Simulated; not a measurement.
# The cost of calculations on C3H10OSn

C3H10OSn has 15 atoms, and is taken here as neutral and with spin multiplicity 1. A run at the CCSD(T)/def2-TZVPP level (314 basis functions) needed 4.0 s, on one NVIDIA H100 GPU and 11 threads of an AMD EPYC 7R13 (Zen 3). Every run below took under ten seconds.

Neighbour distances: Sn–O 1.98 Å, Sn–C 2.13 to 2.14 Å, O–H 0.96 Å, C–H 1.09 Å. The geometry need not be a minimum. Single points, run with an electronic-structure code. Settings: core potential. Hardware for each run: one NVIDIA H100 GPU and 11 threads of an AMD EPYC 7R13 (Zen 3).

| Method | Basis | Energy (hartree) | Correlation energy (hartree) | HOMO–LUMO gap (eV) | Wall time | Notes |
| --- | --- | --- | --- | --- | --- | --- |
| LDA | def2-TZVPP (314 functions) | −407.92507 | – | – | 1.9 s |  |
| PBE-D4 | def2-TZVPP (314 functions) | −409.71750 | – | – | 1.9 s |  |
| B97M-V | def2-TZVPP (314 functions) | −409.94970 | – | – | 2.1 s |  |
| r²SCAN-D4 | def2-TZVPP (314 functions) | −409.93901 | – | – | 2.0 s |  |
| B3LYP-D4 | def2-TZVPP (314 functions) | −410.07098 | – | – | 2.0 s |  |
| PBE0-D4 | def2-TZVPP (314 functions) | −409.75101 | – | 7.76 | 2.2 s |  |
| ωB97M-V | def2-TZVPP (314 functions) | −409.81735 | – | – | 2.5 s |  |
| PBE-QIDH | def2-TZVPP (314 functions) | −409.52569 | – | – | 2.3 s | 8 frozen orbitals |
| MP2 | def2-QZVPP (610 functions) | −409.14175 | −1.38929 | – | 2.9 s | 8 frozen orbitals |
| RPA@PBE | def2-TZVPP (314 functions) | −409.45137 | −1.77134 | – | 3.2 s | 8 frozen orbitals |
| CCSD(T) | def2-TZVPP (314 functions) | −408.93980 | −1.19918 | – | 4.0 s | 8 frozen orbitals |

No ratio to PBE-D4/def2-TZVPP is drawn for the higher levels, because of different settings or a GPU on a shared host.

The CCSD(T)/def2-TZVPP run was launched with `dft run in.yaml --threads 11 --pin off --events-out ev --progress --plain --max-ram 174080MiB --backend cuda --devices 0, --max-vram 75GiB`.

Each time is the wall time of a single run on a shared host, where other jobs can slow it. The program was a development build of December 2026, and later builds may differ in speed. Unless noted, its times include a search for a lower state from other starts. Results belong to these settings; their convergence is not shown here.
